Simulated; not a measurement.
What PBE and CCSD(T) cost for SeS4

SeS4 has 5 atoms, and is taken here with a charge of +1 and with spin multiplicity 2. A run at the CCSD(T)/def2-SVP level (104 basis functions) finished in 18 s, on 4 threads of an Arm Neoverse V1, building on an earlier run.

Neighbour distances: Se–S 2.03 Å, S–S 2.05 to 2.14 Å. No bond of normal length joins SeS and S3, which come within 2.93 Å. Single points, run with an electronic-structure code. Settings: unrestricted; no search from other starts. Hardware for each run: 4 threads of an Arm Neoverse V1.

Method     Basis                      Energy (hartree)  Correlation energy (hartree)  Wall time  Notes
PBE-D4     def2-TZVP (196 functions)  −3993.07403       –                             4.3 s      started from an earlier run; also forces
r²SCAN-D4  def2-TZVP (196 functions)  −3993.96137       –                             10 s       started from an earlier run
HF         STO-3G (54 functions)      −3946.01365       –                             0.75 s
BHLYP-D4   def2-TZVP (196 functions)  −3994.03597       –                             13 s       started from an earlier run
PBE0-D4    def2-TZVP (196 functions)  −3993.24127       –                             8.5 s      started from an earlier run
ωB97M-V    def2-TZVP (196 functions)  −3993.84676       –                             28 s       started from an earlier run
PBE-QIDH   def2-TZVP (196 functions)  −3992.55074       –                             17 s       29 frozen orbitals; started from an earlier run
MP2        def2-TZVP (196 functions)  −3990.60825       −0.92651                      8.5 s      29 frozen orbitals; started from an earlier run
CCSD(T)    def2-SVP (104 functions)   −3989.63431       −0.82573                      18 s       29 frozen orbitals; started from an earlier run

No ratio to PBE-D4/def2-TZVP is drawn for the higher levels, since the runs differ in settings. ⟨S²⟩ of the unrestricted determinant reaches 1.45, against 0.75 for a pure spin state. The T1 diagnostic reaches 0.048, so coupled cluster is less dependable here than usual.

The CCSD(T)/def2-SVP run was launched with:
    dft run in.yaml --threads 4 --pin off --events-out ev --progress --plain --max-ram 4787MiB

Each time is the wall time of a single run on a host shared with other jobs, which makes it rough. The times of the program are those of a development build of December 2026. Results belong to these settings; their convergence is not shown here.
